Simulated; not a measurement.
How long does r²SCAN take for Ta2MoOs?

The system is a crystal of composition Ta2MoOs. A relaxation of cell and atoms at the r²SCAN level (4 atoms, 12×12×12 k mesh) needed 87 s, on 1 thread of an Arm Neoverse V1. Every run below took under five minutes.

Starting cell: 4 atoms, space group Fm-3m, edges of 4.516 Å, angles of 60°, 16.29 Å³ per atom. Relaxations of cell and atoms, run with an electronic-structure code. Settings: a 12×12×12 k mesh; no spin polarisation. Each one ran with 1 thread of an Arm Neoverse V1.

Method  Basis        Relaxed volume (Å³/atom)  Gap (eV)  Wall time
PBE     PAW, 420 eV  16.43                     none      43 s
r²SCAN  PAW, 500 eV  16.21                     none      87 s

No cost ratio is given, since the runs differ in settings.

The r²SCAN run was launched with:
    dft run input.yaml --threads 1 --pin off --max-ram 2560MiB --backend cpu --events-out ev --progress --plain --runs-dir out

Each time is the wall time of a single run on a shared host, where other jobs can slow it. The program was a development build of December 2026, and later builds may differ in speed. The results hold for the settings shown, and need not be converged.
